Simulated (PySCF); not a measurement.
# The cost of calculations on C7H11Ce

C7H11Ce has 19 atoms, and is taken here with a charge of −1 and with spin multiplicity 1. A run at the ωB97X level (184 basis functions) needed 67 s in PySCF, on 4 threads of an Intel Xeon at 2.5 GHz (Skylake/Cascade Lake), building on an earlier run.

Neighbour distances: Ce–C 2.77 to 3.08 Å, C–C 1.41 to 1.42 Å, C–H 1.09 to 1.11 Å. Single points with forces, computed with PySCF 2.14.0. Settings: Ce lcecp-0-SVP with ECP48, C def2-SVP, H def2-SVP (184 functions); density fitting; 2 f electrons in the core, outside the multiplicity; started from an earlier run. Each run used 4 threads of an Intel Xeon at 2.5 GHz (Skylake/Cascade Lake).
- M06-L: 85 s; energy −299.80008 hartree, HOMO–LUMO gap 2.47 eV
- ωB97X: 67 s; energy −299.77241 hartree, HOMO–LUMO gap 7.23 eV

No cost ratio is given, because of a start from an earlier run. The highest filled level lies above zero in at least one run, where the extra charge is then held only by the finite basis.

The ωB97X run was launched with `OMP_NUM_THREADS=4 python run.py`.

Times are wall-clock times, each measured once on a shared host, where other jobs can slow it. Results belong to these settings; their convergence is not shown here.
